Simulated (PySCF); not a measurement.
The cost of calculations on C8H10BFO2SSi

C8H10BFO2SSi (SMILES C[Si]1(C)OB(O)c2ccc(S)c(F)c21) has 24 atoms, and is taken here as neutral and with spin multiplicity 1. An NMR calculation at the B3LYP/pcSseg-1 level (302 basis functions) took 4.7 min in PySCF, on 1 thread of an AMD EPYC 9R14 (Zen 4). Every run below took under ten minutes.

Neighbour distances include: Si–O 1.66 Å, C–S 1.77 Å, Si–C 1.89 to 1.90 Å, C–F 1.36 Å. NMR calculations, run with PySCF 2.14.0 (with in-house routines). Settings: pcSseg-1 (302 functions); density fitting. Each run used 1 thread of an AMD EPYC 9R14 (Zen 4).

Method  Mean C shielding (ppm)  Mean H shielding (ppm)  HOMO–LUMO gap (eV)  Wall time  Notes
PBE     77.3                    29.00                   3.66                6.5 min
B3LYP   74.1                    29.19                   5.10                4.7 min
PBE0    79.9                    29.01                   5.47                7.2 min    also fields on a grid

No ratio to PBE is drawn for B3LYP or PBE0, because of different settings or possibly different loads on the hosts. A busy host probably lengthened the runs of PBE, B3LYP and PBE0.

Times are wall-clock times, each measured once on a shared host, where other jobs can slow it. Results belong to these settings; their convergence is not shown here.
